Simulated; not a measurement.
What HF and r²SCAN cost for CH5InO3

CH5InO3 has 10 atoms, and is taken here as neutral and with spin multiplicity 1. A run at the r²SCAN-D4/def2-SVP level (107 basis functions) needed 1.8 s, on 2 threads of an Arm Neoverse V2. Every run below took under ten seconds.

Neighbour distances: In–O 2.04 Å, C–O 1.36 to 1.42 Å, O–H 0.95 to 1.01 Å, C–H 1.10 Å. No bond of normal length joins CH4O2 and InHO, which come within 1.64 Å. Single points, computed with an electronic-structure code. Each run used 2 threads of an Arm Neoverse V2.

Method     Basis                     Energy (hartree)  HOMO–LUMO gap (eV)  Wall time  Notes
r²SCAN-D4  def2-SVP (107 functions)  −456.68717        4.35                1.8 s      no search from other starts; core potential
HF         STO-3G (52 functions)     −5944.65966       –                   0.36 s

No cost ratio is given, since the runs differ in settings.

The r²SCAN-D4/def2-SVP run was launched with:
    dft run input.yaml --threads 2 --pin off --max-ram 5220MiB --events-out events.jsonl --progress --plain --runs-dir runs

Each time is the wall time of a single run on a host shared with other jobs, which makes it rough. The times of the program are those of a development build of December 2026. Unless noted, its times include a search for a lower state from other starts. The results hold for the settings shown, and need not be converged.
